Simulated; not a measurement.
What PBE and CCSD(T) cost for CH5FN2OSi

CH5FN2OSi (SMILES C=N[Si](N)(O)F) has 11 atoms, and is taken here as neutral and with spin multiplicity 1. A run at the CCSD(T)/def2-TZVPP level (267 basis functions) needed 4.3 min, on 4 threads of an Arm Neoverse V2. Every run below took under five minutes.

Neighbour distances include: Si–F 1.60 Å, Si–O 1.63 Å, Si–N 1.70 to 1.72 Å, C–N 1.26 Å. Single points, run with an electronic-structure code. Each one ran with 4 threads of an Arm Neoverse V2.

Method     Basis                       Energy (hartree)  Correlation energy (hartree)  HOMO–LUMO gap (eV)  Dipole (D)  Wall time  Notes
PBE-D4     def2-TZVPP (267 functions)  −614.99476        –                             3.73                1.60        2.5 s      also forces
r²SCAN-D4  def2-TZVPP (267 functions)  −615.31405        –                             4.24                1.60        4.8 s      also forces
PBE0-D4    def2-TZVPP (267 functions)  −615.03014        –                             6.31                –           3.0 s
ωB97M-V    def2-TZVPP (267 functions)  −615.38253        –                             10.92               1.55        11 s       also forces
ωB97X-V    def2-TZVPP (267 functions)  −615.34411        –                             11.13               –           7.5 s
B2PLYP     def2-TZVPP (267 functions)  −615.16416        –                             –                   –           6.0 s      10 frozen orbitals
MP2        def2-QZVPP (505 functions)  −614.53464        −1.26364                      –                   –           24 s       10 frozen orbitals
CCSD(T)    def2-TZVPP (267 functions)  −614.48511        −1.23953                      –                   –           4.3 min    10 frozen orbitals

With matching settings and hardware, r²SCAN-D4/def2-TZVPP took about 2.0 times as long as PBE-D4/def2-TZVPP, and ωB97M-V/def2-TZVPP about 4.5 times. No ratio to PBE-D4/def2-TZVPP is drawn for the other higher levels, since the runs differ in settings.

The CCSD(T)/def2-TZVPP run was launched with:
    dft run in.yaml --threads 4 --pin off --events-out ev --progress --plain --max-ram 10444MiB

Times are wall-clock times, each measured once on a shared host, where other jobs can slow it. The times of the program are those of a development build of December 2026. Unless noted, its times include a search for a lower state from other starts. The results hold for the settings shown, and need not be converged.
